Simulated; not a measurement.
# C2NSi: results and run times by method

C2NSi has 4 atoms, and is taken here with a charge of +1 and with spin multiplicity 1. A run at the r²SCAN-D4/def2-SVP level (60 basis functions) took 0.99 s, on 2 threads of an Arm Neoverse V1.

Neighbour distances: Si–C 1.86 Å, C–N 1.30 to 1.36 Å, C–C 1.43 Å. Single points, computed with an electronic-structure code. Each one ran with 2 threads of an Arm Neoverse V1.
- r²SCAN-D4 (def2-SVP, 60 functions; no search from other starts): 0.99 s; energy −419.61804 hartree
- HF (STO-3G, 24 functions): 0.08 s; energy −413.73265 hartree

No cost ratio is given, since the runs differ in settings.

The r²SCAN-D4/def2-SVP run was launched with `dft run input.yaml --threads 2 --pin off --max-ram 4350MiB --events-out events.jsonl --progress --plain --runs-dir runs`.

Times are wall-clock times, each measured once on a shared host, where other jobs can slow it. The program was a development build of December 2026, and later builds may differ in speed. Unless noted, its times include a search for a lower state from other starts. The results hold for the settings shown, and need not be converged.
